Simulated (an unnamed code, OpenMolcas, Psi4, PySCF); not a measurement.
The cost of calculations on C2H6Al

C2H6Al has 9 atoms, and is taken here with a charge of −1 and with spin multiplicity 1. A run at the CCSD(T)/def2-SVPD level (112 basis functions) took 5.7 min in OpenMolcas, on 1 thread of an Arm Neoverse V2. Every run below took under ten minutes.

Neighbour distances: Al–C 1.97 Å, C–H 1.09 to 1.10 Å. Single points, computed with OpenMolcas 26.06. Settings: def2-SVPD (112 functions). Each run used 1 thread of an Arm Neoverse V2.

Method   Energy (hartree)  Correlation energy (hartree)  HOMO–LUMO gap (eV)  Wall time  Notes
BLYP     −322.04143        –                             1.49                53 s
PBE      −321.84080        –                             1.43                53 s
TPSS     −322.13526        –                             1.55                85 s
r²SCAN   −322.01273        –                             1.61                76 s
HF       −320.96605        –                             6.23                14 s
B3LYP    −322.12712        –                             2.57                61 s
M06-2X   −322.03141        –                             4.12                88 s
PBE0     −321.88093        –                             2.79                60 s
B2PLYP   −321.87738        –                             –                   62 s       7 frozen orbitals
MP2      −321.35644        −0.39039                      –                   16 s       7 frozen orbitals
CCSD(T)  −321.41865        −0.45260                      –                   5.7 min    7 frozen orbitals; Cholesky decomposition

With matching settings and hardware, r²SCAN took about 1.4 times as long as PBE, PBE0 about 1.1 times and MP2 about 0.30 times. A ratio under one can come from fewer iterations or a quieter host. No ratio to PBE is drawn for some of the others, because of different settings or possibly different loads on the hosts. The highest filled level lies above zero in at least one run, where the extra charge is then held only by the finite basis.

The geometry is the same as above. Single points, computed with PySCF 2.14.0. Settings: def2-SVPD (112 functions). Each run used 1 thread of an Intel Xeon at 2.7 GHz.

Method  Energy (hartree)  HOMO–LUMO gap (eV)  Notes
PBE     −321.84081        1.43
r²SCAN  −322.01272        1.61
PBE0    −321.88093        2.79
B2PLYP  −321.87738        –                   7 frozen orbitals

The highest filled level lies above zero in at least one run, where the extra charge is then held only by the finite basis.

The geometry is the same as above. Single points, run with the unnamed code. Settings: def2-SVPD (112 functions). Each run used 1 thread of an Arm Neoverse V2.

Method   Energy (hartree)  Correlation energy (hartree)  HOMO–LUMO gap (eV)  Notes
PBE      −321.84081        –                             1.43
r²SCAN   −322.01272        –                             1.61
HF       −320.96605        –                             6.23
PBE0     −321.88093        –                             2.79
MP2      −321.35644        −0.39039                      –                   7 frozen orbitals
CCSD(T)  −321.41865        −0.45260                      –                   7 frozen orbitals

The highest filled level lies above zero in at least one run, where the extra charge is then held only by the finite basis. MP2 gives 86 % of the correlation energy of CCSD(T).

The geometry is the same as above. Single points, run with Psi4 1.11. Settings: def2-SVPD (112 functions).

Method  Energy (hartree)  Correlation energy (hartree)  HOMO–LUMO gap (eV)  Hardware                                              Notes
r²SCAN  −322.01270        –                             1.61                1 thread, Intel Xeon 6975P-C (Granite Rapids)         also forces
HF      −320.96605        –                             6.23                1 thread, Intel Xeon Platinum 8559C (Emerald Rapids)  also forces
PBE0    −321.88093        –                             2.79                1 thread, Intel Xeon 6975P-C (Granite Rapids)
MP2     −321.35644        −0.39039                      –                   1 thread, Intel Xeon Platinum 8559C (Emerald Rapids)  7 frozen orbitals

No ratio to r²SCAN is drawn for PBE0 or MP2, since the runs differ in hardware or settings. The highest filled level lies above zero in at least one run, where the extra charge is then held only by the finite basis.

The CCSD(T) (OpenMolcas) run was launched with:
    pymolcas test.inp > test.log

Times are wall-clock times, each measured once on a host shared with other jobs, which makes it rough. The unnamed code was a development build of December 2026. Results belong to these settings; their convergence is not shown here.
